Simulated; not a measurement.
How long does r²SCAN take for AlN2H5Cl?

AlN2H5Cl (SMILES [NH3+][NH][AlH][Cl]) has 9 atoms, and is taken here with a charge of +1 and with spin multiplicity 1. A run at the r²SCAN-D4/def2-SVP level (89 basis functions) took 1.6 s, on 1 thread of an Intel Xeon Platinum 8488C (Sapphire Rapids). Every run below took under ten seconds.

Neighbour distances include: Al–Cl 1.99 Å, Al–N 1.85 Å, N–N 1.43 Å, Al–H 1.53 Å. Single points, run with an electronic-structure code. Hardware for each run: 1 thread of an Intel Xeon Platinum 8488C (Sapphire Rapids).

Method     Basis                    Energy (hartree)  HOMO–LUMO gap (eV)  Wall time  Notes
r²SCAN-D4  def2-SVP (89 functions)  −814.51709        6.68                1.6 s      no search from other starts
HF         STO-3G (33 functions)    −803.90037        –                   0.18 s

No cost ratio is given, since the runs differ in settings.

The r²SCAN-D4/def2-SVP run was launched with:
    dft run input.yaml --threads 1 --pin off --max-ram 2610MiB --events-out events.jsonl --progress --plain --runs-dir runs

Times are wall-clock times, each measured once on a host shared with other jobs, which makes it rough. The program was a development build of December 2026, and later builds may differ in speed. Unless noted, its times include a search for a lower state from other starts. The results hold for the settings shown, and need not be converged.
